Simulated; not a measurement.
# CH5BN2O at 2 levels of theory: results, times and hardware

CH5BN2O (SMILES NBN=CO) has 10 atoms, and is taken here as neutral and with spin multiplicity 3, which need not be its ground state. A run at the RPA@HF/def2-mTZVP level (115 basis functions) took 6.0 s, on 2 threads of an Arm Neoverse V1.

Neighbour distances include: C–O 1.33 Å, C–N 1.26 Å, B–N 1.39 to 1.45 Å, O–H 0.97 Å. Single points, run with an electronic-structure code. Settings: unrestricted. Each one ran with 2 threads of an Arm Neoverse V1.
- HSE06 (def2-TZVP, 185 functions): 21 s; energy −250.38216 hartree
- RPA@HF (def2-mTZVP, 115 functions; 5 frozen orbitals): 6.0 s; energy −250.00909 hartree, correlation energy −0.79686 hartree

No ratio is drawn from the two times, since the runs differ in settings.

The RPA@HF/def2-mTZVP run was launched with `dft run in.yaml --threads 2 --pin off --events-out ev --progress --plain --max-ram 4352MiB`.

Each time is the wall time of a single run on a shared host, where other jobs can slow it. The program was a development build of December 2026, and later builds may differ in speed. Unless noted, its times include a search for a lower state from other starts. Results belong to these settings; their convergence is not shown here.
